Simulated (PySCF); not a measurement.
# What LDA and PBE0 cost for C4H8GeSi

C4H8GeSi (SMILES C=C[SiH2]C#[C][GeH3]) has 14 atoms, and is taken here as neutral and with spin multiplicity 1. An NMR calculation at the PBE0/pcSseg-1 level (173 basis functions) took 29 s in PySCF, on 1 thread of an Intel Xeon Platinum 8488C (Sapphire Rapids). Every run below took under five minutes.

Neighbour distances include: Ge–C 1.89 Å, Si–C 1.86 to 1.88 Å, C–C 1.21 to 1.32 Å, Ge–H 1.49 Å. NMR calculations, computed with PySCF 2.14.0 (with in-house routines). Settings: pcSseg-1 (173 functions); density fitting.

| Method | Mean C shielding (ppm) | Mean H shielding (ppm) | HOMO–LUMO gap (eV) | Wall time | Hardware | Notes |
| --- | --- | --- | --- | --- | --- | --- |
| LDA | 50.7 | 26.00 | 5.12 | 63 s | 1 thread, Intel Xeon at 2.5 GHz |  |
| PBE0 | 58.7 | 26.70 | 7.32 | 29 s | 1 thread, Intel Xeon Platinum 8488C (Sapphire Rapids) | also field gradients and fields on a grid |

No cost ratio is given, since the runs differ in hardware and settings.

Times are wall-clock times, each measured once on a host shared with other jobs, which makes it rough. The results hold for the settings shown, and need not be converged.
